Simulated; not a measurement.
# How long does CCSD(T) take for Si2ClF6?

Si2ClF6 has 9 atoms, and is taken here as neutral and with spin multiplicity 2. A run at the CCSD(T)/def2-TZVPP level (312 basis functions) needed 37 s, on one NVIDIA H100 GPU and 5 threads of an AMD EPYC 7R13 (Zen 3). Every run below took under a minute.

Neighbour distances: Si–Cl 2.00 Å, Si–F 1.56 to 1.58 Å. No bond of normal length joins SiClF3 and SiF3, which come within 3.61 Å. Single points, computed with an electronic-structure code. Settings: unrestricted.

| Method | Basis | Energy (hartree) | Correlation energy (hartree) | Wall time | Hardware | Notes |
| --- | --- | --- | --- | --- | --- | --- |
| BLYP-D4 | def2-TZVPP (312 functions) | −1638.93913 | – | 9.1 s | 5 threads, AMD EPYC 7R13 (Zen 3) |  |
| PBE-D4 | def2-TZVPP (312 functions) | −1637.91886 | – | 4.3 s | 5 threads, AMD EPYC 7R13 (Zen 3) |  |
| B97M-V | def2-TZVPP (312 functions) | −1638.48007 | – | 23 s | 5 threads, AMD EPYC 7R13 (Zen 3) |  |
| r²SCAN-D4 | def2-TZVPP (312 functions) | −1638.65333 | – | 13 s | 5 threads, AMD EPYC 7R13 (Zen 3) |  |
| HF | STO-3G (57 functions) | −1614.14412 | – | 1.5 s | 5 threads, AMD EPYC 7R13 (Zen 3) |  |
| B3LYP-D4 | def2-TZVPP (312 functions) | −1639.02661 | – | 17 s | 5 threads, AMD EPYC 7R13 (Zen 3) |  |
| PBE0-D4 | def2-TZVPP (312 functions) | −1638.00616 | – | 21 s | 5 threads, AMD EPYC 7R13 (Zen 3) |  |
| ωB97M-V | def2-TZVPP (312 functions) | −1638.77698 | – | 31 s | 5 threads, AMD EPYC 7R13 (Zen 3) |  |
| B2PLYP | def2-TZVPP (312 functions) | −1638.29809 | – | 32 s | 5 threads, AMD EPYC 7R13 (Zen 3) | 21 frozen orbitals |
| MP2 | def2-QZVPP (552 functions) | −1636.87798 | −2.06678 | 8.5 s | 1 × NVIDIA H100 + 5 threads, AMD EPYC 7R13 (Zen 3) | 21 frozen orbitals |
| RPA@PBE | def2-TZVPP (312 functions) | −1637.46206 | −2.83680 | 27 s | 5 threads, AMD EPYC 7R13 (Zen 3) | 21 frozen orbitals |
| CCSD(T) | def2-TZVPP (312 functions) | −1636.70644 | −1.95723 | 37 s | 1 × NVIDIA H100 + 5 threads, AMD EPYC 7R13 (Zen 3) | 21 frozen orbitals |

No ratio to PBE-D4/def2-TZVPP is drawn for the higher levels, because of different hardware or settings or searches for a lower state. A busy host probably lengthened several of these runs.

The CCSD(T)/def2-TZVPP run was launched with `dft run in.yaml --threads 5 --pin off --events-out ev --progress --plain --max-ram 66560MiB --backend cuda --devices 0, --max-vram 37GiB`.

Times are wall-clock times, each measured once on a shared host, where other jobs can slow it. Other jobs may have used the GPU too. The program was a development build of December 2026, and later builds may differ in speed. Unless noted, its times include a search for a lower state from other starts. The results hold for the settings shown, and need not be converged.
